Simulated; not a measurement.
# How long does CCSD(T) take for CH8AlNOSi?

CH8AlNOSi (SMILES NCO[SiH2][AlH2]) has 13 atoms, and is taken here as neutral and with spin multiplicity 1. A run at the CCSD(T)/def2-TZVPP level (289 basis functions) needed 2.1 min, on 4 threads of an Intel Xeon Platinum 8488C (Sapphire Rapids). Every run below took under five minutes.

Neighbour distances include: Al–Si 2.47 Å, Si–O 1.66 Å, C–O 1.42 Å, C–N 1.42 Å. Single points, computed with an electronic-structure code. Each run used 4 threads of an Intel Xeon Platinum 8488C (Sapphire Rapids).

| Method | Basis | Energy (hartree) | Correlation energy (hartree) | HOMO–LUMO gap (eV) | Dipole (D) | Wall time | Notes |
| --- | --- | --- | --- | --- | --- | --- | --- |
| LDA | def2-TZVPP (289 functions) | −701.29640 | – | 2.94 | – | 1.2 s |  |
| BLYP-D4 | def2-TZVPP (289 functions) | −704.86893 | – | 3.09 | – | 1.7 s |  |
| B97M-V | def2-TZVPP (289 functions) | −704.74908 | – | 3.47 | – | 6.5 s |  |
| r²SCAN-D4 | def2-TZVPP (289 functions) | −704.76066 | – | 3.57 | 0.33 | 3.4 s | also forces |
| HSE06-D4 | def2-TZVPP (289 functions) | −704.46070 | – | 4.24 | – | 3.0 s |  |
| PBE0-D4 | def2-TZVPP (289 functions) | −704.48300 | – | 5.00 | – | 2.7 s |  |
| ωB97X-V | def2-TZVPP (289 functions) | −704.77019 | – | 9.16 | – | 6.5 s |  |
| PBE-QIDH | def2-TZVPP (289 functions) | −704.27822 | – | – | – | 4.8 s | 13 frozen orbitals |
| MP2 | def2-QZVPP (551 functions) | −703.69979 | −0.88618 | – | – | 21 s | 13 frozen orbitals |
| RPA@PBE | def2-TZVPP (289 functions) | −704.13312 | −1.41212 | – | – | 4.9 s | 13 frozen orbitals |
| CCSD(T) | def2-TZVPP (289 functions) | −703.70096 | −0.91196 | – | – | 2.1 min | 13 frozen orbitals |

With matching settings and hardware, PBE-QIDH/def2-TZVPP took about 4.0 times as long as LDA/def2-TZVPP, RPA@PBE/def2-TZVPP about 4.1 times and CCSD(T)/def2-TZVPP about 100 times. No ratio to LDA/def2-TZVPP is drawn for r²SCAN-D4/def2-TZVPP or MP2/def2-QZVPP, since the runs differ in settings.

The CCSD(T)/def2-TZVPP run was launched with `dft run in.yaml --threads 4 --pin off --events-out ev --progress --plain --max-ram 10444MiB`.

Each time is the wall time of a single run on a host shared with other jobs, which makes it rough. The times of the program are those of a development build of December 2026. Unless noted, its times include a search for a lower state from other starts. Results belong to these settings; their convergence is not shown here.
